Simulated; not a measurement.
# Hf16Si15O64 at 3 levels of theory: results, times and hardware

The system is a supercell of composition Hf16Si15O64. A run at the HSE06 level (95 atoms, 1×1×1 k mesh) took 62 s, on one NVIDIA H100 GPU and 4 threads of an AMD EPYC 7R13 (Zen 3), building on an earlier run. Every run below took under five minutes.

Cell: 95 atoms, edges of 11.159 Å, angles of 106.9°, 106.9° and 114.8°, 11.19 Å³ per atom. Single points with forces, computed with an electronic-structure code. Settings: a 1×1×1 k mesh; spin-polarised; total moment held. Each run used one NVIDIA H100 GPU and 4 threads of an AMD EPYC 7R13 (Zen 3).

| Method | Basis | Gap (eV) | Largest force (eV/Å) | Net moment (μB) | Wall time | Notes |
| --- | --- | --- | --- | --- | --- | --- |
| PBE | PAW (an earlier set), 420 eV | 0.41 | 0.035 | 2.00 | 3.7 s | started from an earlier run |
| r²SCAN | PAW (an earlier set), 500 eV | 1.33 | 0.550 | 2.00 | 7.7 s |  |
| HSE06 | PAW (an earlier set), 420 eV | 2.78 | 0.905 | 2.00 | 62 s | started from an earlier run; also populations, field gradients and analysis of states |

No ratio to PBE is drawn for r²SCAN or HSE06, since the runs differ in settings. From PBE to HSE06 the gap goes from 0.41 to 2.78 eV.

Times are wall-clock times, each measured once on a host shared with other jobs, which makes it rough. Other jobs may have used the GPU too. The program was a development build of December 2026, and later builds may differ in speed. With spin, its times can include a search for a lower state. Gaps lie between the cell's highest filled and lowest empty level on the k mesh. The 1×1×1 mesh is coarse, and a denser one would cost more. The results hold for the settings shown, and need not be converged.
